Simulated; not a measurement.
# What r²SCAN and CCSD(T) cost for CH6GeN

CH6GeN (SMILES [CH2][GeH2][NH2]) has 9 atoms, and is taken here as neutral and with spin multiplicity 2. A run at the CCSD(T)/def2-SVP level (90 basis functions) took 28 s, on 2 threads of an Arm Neoverse N1.

Neighbour distances include: Ge–N 1.85 Å, Ge–C 1.93 Å, Ge–H 1.55 Å, N–H 1.02 Å. Single points, computed with an electronic-structure code. Settings: unrestricted. Each run used 2 threads of an Arm Neoverse N1.

| Method | Basis | Energy (hartree) | Correlation energy (hartree) | Wall time | Notes |
| --- | --- | --- | --- | --- | --- |
| MP2 | def2-TZVPP (194 functions) | −2171.80600 | −0.62376 | 7.5 s | 11 frozen orbitals |
| CCSD(T) | def2-SVP (90 functions) | −2171.37375 | −0.57122 | 28 s | 11 frozen orbitals |

No cost ratio is given, since the runs differ in settings.

Another geometry was used too. Neighbour distances include: Ge–N 1.81 Å, Ge–C 1.90 Å, Ge–H 1.51 to 1.52 Å, N–H 1.01 Å. Single point, run with an electronic-structure code. Settings: def2-SVP (90 functions); unrestricted; no search from other starts. r²SCAN-D4 took 4.5 s on 2 threads of an Arm Neoverse N1. Result: energy −2173.01346 hartree.

The CCSD(T)/def2-SVP run was launched with `dft run input.yaml --threads 2 --pin off --max-ram 4350MiB --events-out events.jsonl --progress --plain --runs-dir runs`.

Times are wall-clock times, each measured once on a shared host, where other jobs can slow it. The program was a development build of December 2026, and later builds may differ in speed. Unless noted, its times include a search for a lower state from other starts. Results belong to these settings; their convergence is not shown here.
